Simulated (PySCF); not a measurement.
# C5H9BO2: results and run times by method

C5H9BO2 (SMILES B1OCC(C2CC2)O1) has 17 atoms, and is taken here as neutral and with spin multiplicity 1. A TDDFT calculation at the PBE0/def2-SVPD level (238 basis functions) finished in 1.8 min in PySCF, on 1 thread of an Intel Xeon at 2.5 GHz. Every run below took under five minutes.

Neighbour distances include: C–O 1.41 to 1.42 Å, B–O 1.35 to 1.36 Å, C–C 1.50 to 1.55 Å, C–H 1.08 to 1.10 Å. TDDFT calculations with polarisability, computed with PySCF 2.14.0 (with in-house routines). Settings: density fitting. Hardware for each run: 1 thread of an Intel Xeon at 2.5 GHz.

| Method | Basis | Lowest singlet excitation (eV) | HOMO–LUMO gap (eV) | Wall time | Notes |
| --- | --- | --- | --- | --- | --- |
| PBE0 | def2-SVPD (238 functions) | 7.46 | 8.65 | 1.8 min | 6 singlets and 2 triplets |
| ωB97X | IGLO-II (230 functions) | 8.32 | 13.29 | 86 s | 6 singlets; Tamm–Dancoff |

No cost ratio is given, since the runs differ in settings.

Each time is the wall time of a single run on a host shared with other jobs, which makes it rough. The results hold for the settings shown, and need not be converged.
